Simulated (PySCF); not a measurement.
C3H10Si2 at 2 levels of theory: results, times and hardware

C3H10Si2 (SMILES C=C[SiH2]C[SiH3]) has 15 atoms, and is taken here as neutral and with spin multiplicity 1. An NMR calculation at the PBE0/pcSseg-1 level (149 basis functions) needed 10 s in PySCF, on 1 thread of an Arm Neoverse V2.

Neighbour distances: Si–C 1.87 to 1.88 Å, C–C 1.34 Å, Si–H 1.50 Å, C–H 1.10 Å. NMR calculations, computed with PySCF 2.14.0 (with in-house routines). Settings: pcSseg-1 (149 functions); density fitting. Each run used 1 thread of an Arm Neoverse V2.

Method  Mean C shielding (ppm)  Mean H shielding (ppm)  HOMO–LUMO gap (eV)  Wall time  Notes
KT2     98.2                    27.22                   5.32                15 s
PBE0    92.3                    27.23                   7.45                10 s       continuum solvent, tetrahydrofuran

No ratio is drawn from the two times, since the runs differ in settings.

Each time is the wall time of a single run on a shared host, where other jobs can slow it. Results belong to these settings; their convergence is not shown here.
